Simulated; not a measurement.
# The cost of calculations on Si2H3F2

Si2H3F2 (SMILES F[Si](F)[SiH3]) has 7 atoms, and is taken here as neutral and with spin multiplicity 2. A run at the CCSD(T)/def2-TZVPP level (188 basis functions) finished in 80 s, on 4 threads of an Intel Xeon Platinum 8488C (Sapphire Rapids). Every run below took under five minutes.

Neighbour distances: Si–Si 2.37 Å, Si–F 1.60 Å, Si–H 1.48 to 1.49 Å. Single points, computed with an electronic-structure code. Settings: unrestricted. Each run used 4 threads of an Intel Xeon Platinum 8488C (Sapphire Rapids).

| Method | Basis | Energy (hartree) | Correlation energy (hartree) | Dipole (D) | Wall time | Notes |
| --- | --- | --- | --- | --- | --- | --- |
| LDA | def2-TZVPP (188 functions) | −777.05004 | – | – | 0.95 s |  |
| BLYP-D4 | def2-TZVPP (188 functions) | −780.65138 | – | – | 1.6 s |  |
| B97M-V | def2-TZVPP (188 functions) | −780.43624 | – | – | 4.7 s |  |
| r²SCAN-D4 | def2-TZVPP (188 functions) | −780.52788 | – | 1.60 | 3.1 s | also forces |
| BHLYP-D4 | def2-TZVPP (188 functions) | −780.59751 | – | – | 2.6 s |  |
| HSE06-D4 | def2-TZVPP (188 functions) | −780.20551 | – | – | 2.8 s |  |
| PBE0-D4 | def2-TZVPP (188 functions) | −780.22708 | – | – | 2.5 s |  |
| B2PLYP | def2-TZVPP (188 functions) | −780.31341 | – | – | 3.4 s | 12 frozen orbitals |
| MP2 | def2-QZVPP (344 functions) | −779.50539 | −0.78436 | – | 11 s | 12 frozen orbitals |
| RPA@PBE | def2-TZVPP (188 functions) | −779.80672 | −1.17833 | – | 3.3 s | 12 frozen orbitals |
| CCSD(T) | def2-TZVPP (188 functions) | −779.46464 | −0.77216 | – | 80 s | 12 frozen orbitals |

No ratio to LDA/def2-TZVPP is drawn for the higher levels, because of different settings or searches for a lower state.

The CCSD(T)/def2-TZVPP run was launched with `dft run in.yaml --threads 4 --pin off --events-out ev --progress --plain --max-ram 10444MiB`.

Each time is the wall time of a single run on a host shared with other jobs, which makes it rough. The program was a development build of December 2026, and later builds may differ in speed. Unless noted, its times include a search for a lower state from other starts. Results belong to these settings; their convergence is not shown here.
